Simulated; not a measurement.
# Timings for C6H9PSi: r²SCAN, CCSD(T) and more

C6H9PSi (SMILES Cc1cccc([SiH3])p1) has 17 atoms, and is taken here as neutral and with spin multiplicity 1. A run at the CCSD(T)/def2-SVP level (165 basis functions) took 39 s, on 4 threads of an Arm Neoverse V2. Every run below took under a minute.

Neighbour distances include: C–P 1.75 to 1.76 Å, Si–C 1.89 Å, C–C 1.40 to 1.51 Å, Si–H 1.49 Å. Single points, computed with an electronic-structure code. Each run used 4 threads of an Arm Neoverse V2.

| Method | Basis | Energy (hartree) | Correlation energy (hartree) | Wall time | Notes |
| --- | --- | --- | --- | --- | --- |
| MP2 | def2-TZVPP (396 functions) | −863.44553 | −1.24132 | 14 s | 16 frozen orbitals |
| CCSD(T) | def2-SVP (165 functions) | −862.86454 | −1.13048 | 39 s | 16 frozen orbitals |

No cost ratio is given, since the runs differ in settings.

Another geometry was used too. Neighbour distances include: C–P 1.75 Å, Si–C 1.89 Å, C–C 1.38 to 1.50 Å, Si–H 1.46 to 1.47 Å. Single point, computed with an electronic-structure code. Settings: def2-SVP (165 functions); no search from other starts. r²SCAN-D4 took 2.2 s on 4 threads of an Arm Neoverse V2. Result: energy −864.32920 hartree.

The CCSD(T)/def2-SVP run was launched with `dft run input.yaml --threads 4 --pin off --max-ram 7830MiB --events-out events.jsonl --progress --plain --runs-dir runs`.

Each time is the wall time of a single run on a host shared with other jobs, which makes it rough. The program was a development build of December 2026, and later builds may differ in speed. Unless noted, its times include a search for a lower state from other starts. Results belong to these settings; their convergence is not shown here.
